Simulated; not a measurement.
# MgGeH at 14 levels of theory: results, times and hardware

MgGeH has 3 atoms, and is taken here as neutral and with spin multiplicity 6, which need not be its ground state. A run at the full CI/6-31G level (44 basis functions) took 76 s, on 1 thread of an Arm Neoverse V2.

Neighbour distances: Mg–Ge 2.55 Å, Mg–H 1.70 Å. Single points, computed with an electronic-structure code. Settings: 6-31G (44 functions). Each one ran with 1 thread of an Arm Neoverse V2.

| Method | Energy (hartree) | Correlation energy (hartree) | Wall time | Notes |
| --- | --- | --- | --- | --- |
| BLYP | −2277.06962 | – | 2.4 s | unrestricted |
| PBE | −2276.57979 | – | 2.2 s | unrestricted |
| r²SCAN | −2276.97778 | – | 5.5 s | unrestricted |
| HF | −2274.97521 | – | 1.1 s | unrestricted |
| B3LYP | −2277.08009 | – | 2.5 s | unrestricted |
| PBE0 | −2276.65921 | – | 2.5 s | unrestricted |
| ωB97M-V | −2276.87739 | – | 6.5 s | unrestricted |
| B2PLYP | −2276.47635 | – | 2.0 s | 19 frozen orbitals; unrestricted |
| MP2 | −2275.00455 | −0.02935 | 0.90 s | 19 frozen orbitals; unrestricted; no search from other starts; also forces |
| RPA@PBE | −2275.06054 | −0.10054 | 3.0 s | 19 frozen orbitals; unrestricted |
| CCSD(T) | −2275.01856 | −0.04335 | 4.3 s | 19 frozen orbitals; unrestricted |
| CCSDT | −2275.01915 | −0.04440 | 15 s | 19 frozen orbitals; restricted open-shell; also forces |
| CCSDT(Q) | −2275.01936 | −0.04414 | 10 s | 19 frozen orbitals; unrestricted |
| full CI | −2275.01915 | – | 76 s | 19 frozen orbitals; restricted open-shell |

No ratio to PBE is drawn for the higher levels, because of different settings or searches for a lower state. CCSDT(Q) lies 0.80 millihartree below CCSD(T).

The full CI run was launched with `dft run in.yaml --threads 1 --pin off --events-out ev --progress --plain --max-ram 2393MiB`.

Times are wall-clock times, each measured once on a host shared with other jobs, which makes it rough. The program was a development build of December 2026, and later builds may differ in speed. Unless noted, its times include a search for a lower state from other starts. Results belong to these settings; their convergence is not shown here.
